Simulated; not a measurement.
# Timings for Si3H3Br: r²SCAN and PBE0

Si3H3Br (SMILES [SiH2]=[Si]=[SiH]Br) has 7 atoms, and is taken here as neutral and with spin multiplicity 3, which need not be its ground state. A run at the PBE0/def2-TZVPD level (213 basis functions) took 98 s, on 1 thread of an AMD EPYC (Zen 3). Every run below took under five minutes.

Neighbour distances: Si–Br 2.26 Å, Si–Si 2.27 to 2.28 Å, Si–H 1.51 Å. Single point, run with an electronic-structure code. Settings: def2-TZVPD (213 functions); unrestricted. PBE0 took 98 s on 1 thread of an AMD EPYC (Zen 3). Result: energy −3443.70790 hartree.

Another geometry was used too. Neighbour distances: Si–Br 2.32 Å, Si–Si 2.22 to 2.23 Å, Si–H 1.47 to 1.48 Å. Single point, run with an electronic-structure code. Settings: def2-SVP (101 functions); unrestricted; no search from other starts. r²SCAN-D4 took 18 s on 1 thread of an AMD EPYC (Zen 3). Result: energy −3443.67275 hartree.

The PBE0/def2-TZVPD run was launched with `dft run input.yaml --threads 1 --pin off --max-ram 2610MiB --events-out events.jsonl --progress --plain --runs-dir runs`.

Each time is the wall time of a single run on a shared host, where other jobs can slow it. The times of the program are those of a development build of December 2026. Unless noted, its times include a search for a lower state from other starts. The results hold for the settings shown, and need not be converged.
